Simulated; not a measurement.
# The cost of calculations on TiF3

TiF3 has 4 atoms, and is taken here with a charge of −1 and with spin multiplicity 3, which need not be its ground state. A run at the PBE0-D4/def2-TZVPD level (168 basis functions) finished in 8.0 s, on 4 threads of an Arm Neoverse V1, building on an earlier run. Every run below took under a minute.

Neighbour distances: Ti–F 1.78 Å. Single points, run with an electronic-structure code. Settings: def2-TZVPD (168 functions); unrestricted; no search from other starts; started from an earlier run. Each run used 4 threads of an Arm Neoverse V1.
- PBE-D4: 11 s; energy −1148.86969 hartree
- r²SCAN-D4: 40 s; energy −1149.21591 hartree
- PBE0-D4: 8.0 s; energy −1148.87836 hartree

No ratio to PBE-D4 is drawn for r²SCAN-D4 or PBE0-D4, because of a start from an earlier run. The highest filled level lies above zero in at least one run, where the extra charge is then held only by the finite basis.

The PBE0-D4 run was launched with `dft run in.yaml --threads 4 --pin off --events-out ev --progress --plain --max-ram 3916MiB`.

Each time is the wall time of a single run on a host shared with other jobs, which makes it rough. The program was a development build of December 2026, and later builds may differ in speed. Results belong to these settings; their convergence is not shown here.
